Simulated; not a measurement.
# Ti2Al5 at 2 levels of theory: results, times and hardware

Ti2Al5 has 7 atoms, and is taken here as neutral and with spin multiplicity 4, which need not be its ground state. A run at the PBE0-D4/def2-TZVP level (275 basis functions) needed 67 s, on 4 threads of an Arm Neoverse V2, building on an earlier run. Every run below took under five minutes.

Neighbour distances: Ti–Ti 3.02 Å, Ti–Al 2.68 Å, Al–Al 2.48 to 3.01 Å. Single points, run with an electronic-structure code. Settings: unrestricted; started from an earlier run. Each one ran with 4 threads of an Arm Neoverse V2.

| Method | Basis | Energy (hartree) | Wall time | Notes |
| --- | --- | --- | --- | --- |
| PBE-D4 | def2-SVP (152 functions) | −2909.33295 | 4.6 min |  |
| PBE0-D4 | def2-TZVP (275 functions) | −2910.08963 | 67 s | no search from other starts |

No cost ratio is given, since the runs differ in settings. ⟨S²⟩ of the unrestricted determinant reaches 4.47, against 3.75 for a pure spin state.

The PBE0-D4/def2-TZVP run was launched with `dft run in.yaml --threads 4 --pin off --events-out ev --progress --plain --max-ram 4787MiB`.

Times are wall-clock times, each measured once on a host shared with other jobs, which makes it rough. The times of the program are those of a development build of December 2026. Unless noted, its times include a search for a lower state from other starts. Results belong to these settings; their convergence is not shown here.
